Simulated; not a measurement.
# CHBrFSi at 2 levels of theory: results, times and hardware

CHBrFSi has 5 atoms, and is taken here with a charge of −1 and with spin multiplicity 1. A run at the r²SCAN-D4/def2-SVPD level (116 basis functions) needed 4.5 s, on 2 threads of an Arm Neoverse V2. Every run below took under ten seconds.

Neighbour distances: C–Br 2.05 Å, C–F 1.43 Å, C–H 1.13 Å. No bond of normal length joins CHBrF and Si, which come within 2.86 Å. Single points, run with an electronic-structure code. Hardware for each run: 2 threads of an Arm Neoverse V2.

| Method | Basis | Energy (hartree) | Wall time | Notes |
| --- | --- | --- | --- | --- |
| r²SCAN-D4 | def2-SVPD (116 functions) | −3001.43203 | 4.5 s | no search from other starts |
| HF | STO-3G (38 functions) | −2965.88387 | 0.34 s |  |

No ratio is drawn from the two times, since the runs differ in settings.

The r²SCAN-D4/def2-SVPD run was launched with `dft run input.yaml --threads 2 --pin off --max-ram 4350MiB --events-out events.jsonl --progress --plain --runs-dir runs`.

Each time is the wall time of a single run on a host shared with other jobs, which makes it rough. The times of the program are those of a development build of December 2026. Unless noted, its times include a search for a lower state from other starts. The results hold for the settings shown, and need not be converged.
